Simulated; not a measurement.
TiMo24S48: results and run times by method

The system is a supercell of composition TiMo24S48 with a charge of +2 per cell. A run at the HSE06 level (73 atoms, 1×1×1 shifted k mesh) finished in 60 s, on one NVIDIA H100 GPU and 4 threads of an AMD EPYC 7R13 (Zen 3). Every run below took under five minutes.

Cell: 73 atoms, edges of 10.816, 10.816 and 12.083 Å, angles of 90°, 90° and 120°, 16.77 Å³ per atom. Single points with forces, run with an electronic-structure code. Settings: a 1×1×1 shifted k mesh; no spin polarisation. Each one ran with one NVIDIA H100 GPU and 4 threads of an AMD EPYC 7R13 (Zen 3).

Method  Basis                         Gap (eV)  Largest force (eV/Å)  Wall time
r²SCAN  PAW (an earlier set), 500 eV  none      0.219                 8.5 s
HSE06   PAW (an earlier set), 420 eV  0.90      0.645                 60 s

No ratio is drawn from the two times, since the runs differ in settings.

Times are wall-clock times, each measured once on a shared host, where other jobs can slow it. Other jobs may have used the GPU too. The program was a development build of December 2026, and later builds may differ in speed. Gaps lie between the cell's highest filled and lowest empty level on the k mesh. The 1×1×1 mesh is coarse, and a denser one would cost more. Results belong to these settings; their convergence is not shown here.
